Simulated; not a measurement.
What LDA and CCSD(T) cost for C2H8AlNO

C2H8AlNO (SMILES C[CH2][Al]([NH2])[OH]) has 13 atoms, and is taken here as neutral and with spin multiplicity 1. A run at the CCSD(T)/def2-TZVPP level (278 basis functions) took 2.7 min, on 4 threads of an Arm Neoverse V2. Every run below took under five minutes.

Neighbour distances include: Al–O 1.70 Å, Al–N 1.77 Å, Al–C 1.95 Å, C–C 1.53 Å. Single points, run with an electronic-structure code. Hardware for each run: 4 threads of an Arm Neoverse V2.

Method        Basis                       Energy (hartree)  Correlation energy (hartree)  HOMO–LUMO gap (eV)  Dipole (D)  Wall time  Notes
LDA           def2-TZVPP (278 functions)  −450.82329        –                             5.17                –           1.1 s
revPBE-D4     def2-TZVPP (278 functions)  −453.53674        –                             5.19                –           1.9 s
B97M-V        def2-TZVPP (278 functions)  −453.54806        –                             5.63                –           8.5 s
r²SCAN-D4     def2-TZVPP (278 functions)  −453.49524        –                             6.01                1.71        4.0 s      also forces
CAM-B3LYP-D4  def2-TZVPP (278 functions)  −453.55852        –                             9.64                –           2.9 s
HSE06-D4      def2-TZVPP (278 functions)  −453.26591        –                             6.61                –           2.9 s
PBE0-D4       def2-TZVPP (278 functions)  −453.28396        –                             7.38                –           2.5 s
B2PLYP        def2-TZVPP (278 functions)  −453.35489        –                             –                   –           4.6 s      9 frozen orbitals
MP2           def2-QZVPP (538 functions)  −452.80287        −0.95577                      –                   –           20 s       9 frozen orbitals
RPA@PBE       def2-TZVPP (278 functions)  −453.22877        −1.45079                      –                   –           8.0 s      9 frozen orbitals
CCSD(T)       def2-TZVPP (278 functions)  −452.79364        −0.96457                      –                   –           2.7 min    9 frozen orbitals

With matching settings and hardware, B2PLYP/def2-TZVPP took about 4.0 times as long as LDA/def2-TZVPP, RPA@PBE/def2-TZVPP about 7.0 times and CCSD(T)/def2-TZVPP about 140 times. No ratio to LDA/def2-TZVPP is drawn for r²SCAN-D4/def2-TZVPP or MP2/def2-QZVPP, since the runs differ in settings.

The CCSD(T)/def2-TZVPP run was launched with:
    dft run in.yaml --threads 4 --pin off --events-out ev --progress --plain --max-ram 10444MiB

Each time is the wall time of a single run on a shared host, where other jobs can slow it. The times of the program are those of a development build of December 2026. Unless noted, its times include a search for a lower state from other starts. The results hold for the settings shown, and need not be converged.
